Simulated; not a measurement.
# What PBE and r²SCAN cost for EuSn3

The system is a crystal of composition EuSn3. A relaxation of cell and atoms at the r²SCAN level (4 atoms, 10×10×10 k mesh) took 4.4 min, on 1 thread of an Arm Neoverse V2. Every run below took under five minutes.

Starting cell: 4 atoms, space group Pm-3m, edges of 4.764 Å, angles of 90°, 27.04 Å³ per atom. Relaxations of cell and atoms, run with an electronic-structure code. Further output: populations. Settings: a 10×10×10 k mesh; spin-polarised.
- PBE (plane waves to 420 eV with PAW): 3.9 min on 1 thread of an Intel Xeon at 2.5 GHz (Skylake/Cascade Lake); relaxed volume 27.33 Å³/atom, no gap, net moment 6.88 μB
- r²SCAN (plane waves to 500 eV with PAW): 4.4 min on 1 thread of an Arm Neoverse V2; relaxed volume 26.82 Å³/atom, no gap, net moment 6.89 μB

No ratio is drawn from the two times, since the runs differ in hardware and settings.

The r²SCAN run was launched with `dft run input.yaml --threads 1 --pin off --max-ram 2560MiB --backend cpu --events-out ev --progress --plain --runs-dir out`.

Each time is the wall time of a single run on a host shared with other jobs, which makes it rough. The times of the program are those of a development build of December 2026. With spin, its times can include a search for a lower state. Some runs may not have reached the lowest state. The results hold for the settings shown, and need not be converged.
